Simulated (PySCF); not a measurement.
# C4H8S2 at 2 levels of theory: results, times and hardware

C4H8S2 (SMILES C1CCSSC1) has 14 atoms, and is taken here as neutral and with spin multiplicity 1. A TDDFT calculation at the PBE0/def2-SVPD level (198 basis functions) finished in 25 s in PySCF, on 1 thread of an Arm Neoverse V2.

Neighbour distances: S–S 2.04 Å, C–S 1.83 Å, C–C 1.52 to 1.53 Å, C–H 1.09 Å. TDDFT calculation with polarisability, run with PySCF 2.14.0 (with in-house routines). Settings: def2-SVPD (198 functions); density fitting. PBE0 (6 singlets and 2 triplets) took 25 s on 1 thread of an Arm Neoverse V2. Result: lowest singlet excitation 4.31 eV, HOMO–LUMO gap 5.84 eV.

Another geometry was used too. Neighbour distances: S–S 2.03 Å, C–S 1.84 Å, C–C 1.53 Å, C–H 1.09 Å. NMR calculation with fields on a grid, computed with PySCF 2.14.0 (with in-house routines). Settings: pcSseg-1 (156 functions); density fitting. KT3 took 30 s on 1 thread of an Intel Xeon at 2.8 GHz. Result: mean C shielding 154.3 ppm, mean H shielding 29.43 ppm, HOMO–LUMO gap 3.96 eV.

Each time is the wall time of a single run on a shared host, where other jobs can slow it. The results hold for the settings shown, and need not be converged.
